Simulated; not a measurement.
# What HF and r²SCAN cost for NH3SO

NH3SO (SMILES N=[SH]O) has 6 atoms, and is taken here as neutral and with spin multiplicity 1. A run at the r²SCAN-D4/def2-SVP level (61 basis functions) took 1.4 s, on 1 thread of an Arm Neoverse V2. Every run below took under ten seconds.

Neighbour distances include: S–O 1.71 Å, N–S 1.54 Å, S–H 1.40 Å, O–H 0.96 Å. Single points, run with an electronic-structure code. Each one ran with 1 thread of an Arm Neoverse V2.
- r²SCAN-D4 (def2-SVP, 61 functions; no search from other starts): 1.4 s; energy −529.55006 hartree
- HF (STO-3G, 22 functions): 0.10 s; energy −522.26730 hartree

No ratio is drawn from the two times, since the runs differ in settings.

The r²SCAN-D4/def2-SVP run was launched with `dft run input.yaml --threads 1 --pin off --max-ram 2610MiB --events-out events.jsonl --progress --plain --runs-dir runs`.

Each time is the wall time of a single run on a host shared with other jobs, which makes it rough. The program was a development build of December 2026, and later builds may differ in speed. Unless noted, its times include a search for a lower state from other starts. The results hold for the settings shown, and need not be converged.
